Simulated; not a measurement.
# How long does MP2 take for ZrHOI3?

ZrHOI3 has 6 atoms, and is taken here with a charge of −1 and with spin multiplicity 2. A run at the MP2/def2-TZVPP level (251 basis functions) finished in 1.9 min, on 4 threads of an Intel Xeon Platinum 8375C (Ice Lake). Every run below took under five minutes.

Neighbour distances: Zr–I 2.70 Å, Zr–O 1.87 Å, O–H 0.96 Å. Single point, computed with an electronic-structure code. Settings: def2-SVPD (170 functions); unrestricted; no search from other starts; core potential. PBE0 took 19 s on 2 threads of an Arm Neoverse V2. Result: energy −1016.20225 hartree.

Another geometry was used too. Neighbour distances: Zr–I 2.58 to 2.87 Å, Zr–O 1.69 Å, O–H 0.90 Å. The geometry need not be a minimum. Single point with forces, computed with an electronic-structure code. Settings: def2-TZVPP (251 functions); unrestricted; core potential. MP2 (13 frozen orbitals) took 1.9 min on 4 threads of an Intel Xeon Platinum 8375C (Ice Lake). Result: energy −1014.37089 hartree, correlation energy −2.07219 hartree.

The MP2/def2-TZVPP run was launched with `dft run in.yaml --threads 4 --pin off --events-out ev --progress --plain --max-ram 11315MiB`.

Each time is the wall time of a single run on a host shared with other jobs, which makes it rough. The times of the program are those of a development build of December 2026. Unless noted, its times include a search for a lower state from other starts. The results hold for the settings shown, and need not be converged.
